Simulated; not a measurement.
# Zn36HO36: results and run times by method

The system is a supercell of composition Zn36HO36. A run at the HSE06 level (73 atoms, 1×1×1 k mesh) took 9.4 min, on 8 threads of an AMD EPYC (Zen 3), building on an earlier run.

Cell: 73 atoms, edges of 9.840, 9.840 and 10.588 Å, angles of 90°, 90° and 120°, 12.16 Å³ per atom. Single points with forces, computed with an electronic-structure code. Settings: spin-polarised; total moment held. Each one ran with 8 threads of an AMD EPYC (Zen 3).

| Method | Basis | k mesh | Gap (eV) | Largest force (eV/Å) | Net moment (μB) | Wall time | Notes |
| --- | --- | --- | --- | --- | --- | --- | --- |
| PBE | PAW (an earlier set), 420 eV | 1×1×1 | 0.34 | 0.012 | 1.00 | 12 s | started from an earlier run |
| r²SCAN | PAW (an earlier set), 500 eV | 2×2×2 shifted | 1.13 | 0.208 | 1.00 | 6.5 min |  |
| HSE06 | PAW (an earlier set), 420 eV | 1×1×1 | 1.89 | 0.161 | 1.00 | 9.4 min | started from an earlier run; also populations, field gradients and analysis of states |

No ratio to PBE is drawn for r²SCAN or HSE06, since the runs differ in settings. The gap is 1.55 eV wider with HSE06 than with PBE.

The HSE06 run was launched with `dft run input.yaml --threads 8 --pin off --max-ram 19783MiB --backend cpu --events-out ev --progress --plain --runs-dir out`.

Each time is the wall time of a single run on a host shared with other jobs, which makes it rough. The times of the program are those of a development build of December 2026. With spin, its times can include a search for a lower state. Gaps lie between the cell's highest filled and lowest empty level on the k mesh. The 1×1×1 mesh is coarse, and a denser one would cost more. Results belong to these settings; their convergence is not shown here.
